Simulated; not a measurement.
C4H4O: results and run times by method

C4H4O (SMILES C=C1C=C1O) has 9 atoms, and is taken here as neutral and with spin multiplicity 1. A run at the CCSD(T)/def2-TZVPP level (211 basis functions) needed 92 s, on 2 threads of an Arm Neoverse V2.

Neighbour distances: C–O 1.32 Å, C–C 1.31 to 1.45 Å, O–H 0.96 Å, C–H 1.08 Å. Single points, run with an electronic-structure code. Each run used 2 threads of an Arm Neoverse V2.

Method     Basis                       Energy (hartree)  Correlation energy (hartree)  HOMO–LUMO gap (eV)  Dipole (D)  Wall time  Notes
BLYP-D4    def2-TZVPP (211 functions)  −229.96418        –                             3.91                –           2.0 s
revPBE-D4  def2-TZVPP (211 functions)  −229.98426        –                             3.98                –           2.1 s
B97M-V     def2-TZVPP (211 functions)  −230.00867        –                             4.45                –           8.5 s
r²SCAN-D4  def2-TZVPP (211 functions)  −229.89532        –                             4.36                1.64        4.6 s      also forces
HSE06-D4   def2-TZVPP (211 functions)  −229.74928        –                             5.24                –           2.6 s
PBE0-D4    def2-TZVPP (211 functions)  −229.76178        –                             6.02                –           2.4 s
ωB97X-V    def2-TZVPP (211 functions)  −229.94909        –                             10.34               –           7.0 s
PBE-QIDH   def2-TZVPP (211 functions)  −229.71296        –                             –                   –           5.5 s      5 frozen orbitals
MP2        def2-QZVPP (405 functions)  −229.55215        −0.91421                      –                   –           19 s       5 frozen orbitals
RPA@PBE    def2-TZVPP (211 functions)  −229.92665        −1.34799                      –                   –           5.0 s      5 frozen orbitals
CCSD(T)    def2-TZVPP (211 functions)  −229.54455        −0.91669                      –                   –           92 s       5 frozen orbitals

With matching settings and hardware, PBE-QIDH/def2-TZVPP took about 2.8 times as long as BLYP-D4/def2-TZVPP, RPA@PBE/def2-TZVPP about 2.5 times and CCSD(T)/def2-TZVPP about 46 times. No ratio to BLYP-D4/def2-TZVPP is drawn for r²SCAN-D4/def2-TZVPP or MP2/def2-QZVPP, since the runs differ in settings.

The CCSD(T)/def2-TZVPP run was launched with:
    dft run in.yaml --threads 2 --pin off --events-out ev --progress --plain --max-ram 4352MiB

Each time is the wall time of a single run on a shared host, where other jobs can slow it. The program was a development build of December 2026, and later builds may differ in speed. Unless noted, its times include a search for a lower state from other starts. The results hold for the settings shown, and need not be converged.
